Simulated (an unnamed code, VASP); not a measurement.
# The cost of calculations on MnPd2Sb

The system is a crystal of composition MnPd2Sb. A run at the HSE06 level (4 atoms, 3×3×3 k mesh) finished in 21 min in VASP, with 1 MPI rank on an AMD EPYC 7R13 (Zen 3).

Starting cell: 4 atoms, space group Fm-3m, edges of 4.583 Å, angles of 60°, 17.02 Å³ per atom. Relaxation of cell and atoms, run with the unnamed code. Further output: populations. Settings: plane waves to 420 eV with PAW; a 12×12×12 k mesh; spin-polarised; PBE. Result: relaxed volume 16.96 Å³/atom, no gap, net moment 4.32 μB.

Another cell: 4 atoms, space group Fm-3m, edges of 4.428 Å, angles of 60°, 15.35 Å³ per atom. Single point with populations, computed with VASP 6.6.1. Settings: plane waves to 400 eV with PAW (Mn_pv, Pd, Sb); a 3×3×3 k mesh; spin-polarised. HSE06 took 21 min with 1 MPI rank on an AMD EPYC 7R13 (Zen 3). Result: no gap, pressure 12.2 GPa, net moment 4.66 μB.

The time of HSE06 includes a first step with PBE, which took 14 s. A busy host probably lengthened the run of HSE06.

Each step of the HSE06 run was launched with `mpirun -np 1 vasp_std > vasp.out`.

Each time is the wall time of a single run on a host shared with other jobs, which makes it rough. The unnamed code was a development build of December 2026. The 3×3×3 mesh is coarse, and a denser one would cost more. Results belong to these settings; their convergence is not shown here.
